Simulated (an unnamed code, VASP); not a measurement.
What PBE and PBE0 cost for LaGa2Si

The system is a crystal of composition LaGa2Si. A run at the PBE0 level (4 atoms, 3×3×3 k mesh) needed 13 min in VASP, with 1 MPI rank on an Intel Xeon Platinum 8375C (Ice Lake).

Cell: 4 atoms, space group R-3m, edges of 4.330, 4.330 and 5.951 Å, angles of 68.7°, 111.3° and 120°, 21.92 Å³ per atom. Single point with forces, stress and fields on a grid, run with VASP 6.6.1. Settings: plane waves to 400 eV with PAW (Ga_d, La, Si); a 3×3×3 k mesh; no spin polarisation. PBE0 took 13 min with 1 MPI rank on an Intel Xeon Platinum 8375C (Ice Lake). Result: no gap, pressure 1.2 GPa, largest force 0.997 eV/Å.

The forces show that the atoms are well away from equilibrium. The time of PBE0 includes a first step with PBE, which took 16 s.

The cell is the same as above. Single point with forces and stress, run with the unnamed code. Settings: plane waves to 420 eV with PAW; a 5×5×5 k mesh; no spin polarisation. PBE result: no gap, pressure 2.6 GPa, largest force 1.542 eV/Å.

The forces show that the atoms are well away from equilibrium.

Each step of the PBE0 run was launched with:
    mpirun -np 1 vasp_std > vasp.out

Times are wall-clock times, each measured once on a host shared with other jobs, which makes it rough. The 3×3×3 mesh is coarse, and a denser one would cost more. Results belong to these settings; their convergence is not shown here.
